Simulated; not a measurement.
# C2H5Se: results and run times by method

C2H5Se (SMILES CC[Se]) has 8 atoms, and is taken here as neutral and with spin multiplicity 2. A run at the CCSD(T)/def2-TZVPP level (180 basis functions) took 2.3 min, on 4 threads of an Arm Neoverse V2. Every run below took under five minutes.

Neighbour distances: C–Se 1.94 Å, C–C 1.51 Å, C–H 1.09 Å. Single points, computed with an electronic-structure code. Settings: unrestricted. Each run used 4 threads of an Arm Neoverse V2.

| Method | Basis | Energy (hartree) | Correlation energy (hartree) | Dipole (D) | Wall time | Notes |
| --- | --- | --- | --- | --- | --- | --- |
| LDA | def2-TZVPP (180 functions) | −2476.58219 | – | – | 3.0 s |  |
| revPBE-D4 | def2-TZVPP (180 functions) | −2480.56720 | – | – | 6.5 s |  |
| B97M-V | def2-TZVPP (180 functions) | −2480.33622 | – | – | 25 s |  |
| r²SCAN-D4 | def2-TZVPP (180 functions) | −2480.71137 | – | 1.77 | 20 s | also forces |
| CAM-B3LYP-D4 | def2-TZVPP (180 functions) | −2480.85408 | – | – | 8.0 s |  |
| HSE06-D4 | def2-TZVPP (180 functions) | −2480.39217 | – | – | 11 s |  |
| PBE0-D4 | def2-TZVPP (180 functions) | −2480.39453 | – | – | 8.5 s |  |
| PBE-QIDH | def2-TZVPP (180 functions) | −2480.06207 | – | – | 12 s | 11 frozen orbitals |
| MP2 | def2-QZVPP (353 functions) | −2479.48070 | −0.92164 | – | 39 s | 11 frozen orbitals |
| RPA@PBE | def2-TZVPP (180 functions) | −2479.45589 | −0.98573 | – | 8.5 s | 11 frozen orbitals |
| CCSD(T) | def2-TZVPP (180 functions) | −2479.16210 | −0.65433 | – | 2.3 min | 11 frozen orbitals |

No ratio to LDA/def2-TZVPP is drawn for the higher levels, because of different settings or searches for a lower state.

The CCSD(T)/def2-TZVPP run was launched with `dft run in.yaml --threads 4 --pin off --events-out ev --progress --plain --max-ram 10444MiB`.

Each time is the wall time of a single run on a host shared with other jobs, which makes it rough. The times of the program are those of a development build of December 2026. Unless noted, its times include a search for a lower state from other starts. Results belong to these settings; their convergence is not shown here.
